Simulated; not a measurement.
# What r²SCAN and CCSD(T) cost for C4H4BClO

C4H4BClO (SMILES Bc1cc(Cl)co1) has 11 atoms, and is taken here as neutral and with spin multiplicity 1. A run at the CCSD(T)/def2-SVP level (122 basis functions) needed 26 s, on 2 threads of an Arm Neoverse V2.

Neighbour distances include: C–Cl 1.71 Å, C–O 1.32 to 1.38 Å, C–C 1.38 to 1.41 Å, B–C 1.52 Å. Single points, run with an electronic-structure code. Hardware for each run: 2 threads of an Arm Neoverse V2.

| Method | Basis | Energy (hartree) | Correlation energy (hartree) | Wall time | Notes |
| --- | --- | --- | --- | --- | --- |
| MP2 | def2-TZVPP (284 functions) | −714.05292 | −1.14331 | 12 s | 11 frozen orbitals |
| CCSD(T) | def2-SVP (122 functions) | −713.45586 | −0.99312 | 26 s | 11 frozen orbitals |

No ratio is drawn from the two times, since the runs differ in settings.

Another geometry was used too. Neighbour distances include: C–Cl 1.71 Å, C–O 1.33 to 1.36 Å, C–C 1.37 to 1.40 Å, B–C 1.52 Å. Single point, run with an electronic-structure code. Settings: def2-SVP (122 functions); no search from other starts. r²SCAN-D4 took 3.3 s on 2 threads of an Arm Neoverse V2. Result: energy −714.55696 hartree, HOMO–LUMO gap 3.65 eV.

The CCSD(T)/def2-SVP run was launched with `dft run input.yaml --threads 2 --pin off --max-ram 5220MiB --events-out events.jsonl --progress --plain --runs-dir runs`.

Times are wall-clock times, each measured once on a shared host, where other jobs can slow it. The times of the program are those of a development build of December 2026. Unless noted, its times include a search for a lower state from other starts. The results hold for the settings shown, and need not be converged.
